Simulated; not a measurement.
# Timings for C8H7B: r²SCAN, CCSD(T) and more

C8H7B (SMILES Bc1ccccc1C#C) has 16 atoms, and is taken here as neutral and with spin multiplicity 1. A run at the CCSD(T)/def2-SVP level (161 basis functions) finished in 56 s, on 4 threads of an Arm Neoverse V1. Every run below took under a minute.

Neighbour distances: C–C 1.21 to 1.43 Å, B–C 1.54 Å, C–H 1.07 to 1.09 Å, B–H 1.20 to 1.21 Å. Single points, run with an electronic-structure code. Hardware for each run: 4 threads of an Arm Neoverse V1.

| Method | Basis | Energy (hartree) | Correlation energy (hartree) | Wall time | Notes |
| --- | --- | --- | --- | --- | --- |
| MP2 | def2-TZVPP (377 functions) | −333.07916 | −1.33505 | 16 s | 9 frozen orbitals |
| CCSD(T) | def2-SVP (161 functions) | −332.59469 | −1.21026 | 56 s | 9 frozen orbitals |

No cost ratio is given, since the runs differ in settings.

Another geometry was used too. Neighbour distances: C–C 1.20 to 1.42 Å, B–C 1.54 Å, C–H 1.05 to 1.08 Å, B–H 1.17 Å. Single point, run with an electronic-structure code. Settings: def2-SVP (161 functions); no search from other starts. r²SCAN-D4 took 2.2 s on 4 threads of an Arm Neoverse V1. Result: energy −333.37582 hartree.

The CCSD(T)/def2-SVP run was launched with `dft run input.yaml --threads 4 --pin off --max-ram 7830MiB --events-out events.jsonl --progress --plain --runs-dir runs`.

Each time is the wall time of a single run on a shared host, where other jobs can slow it. The times of the program are those of a development build of December 2026. Unless noted, its times include a search for a lower state from other starts. The results hold for the settings shown, and need not be converged.
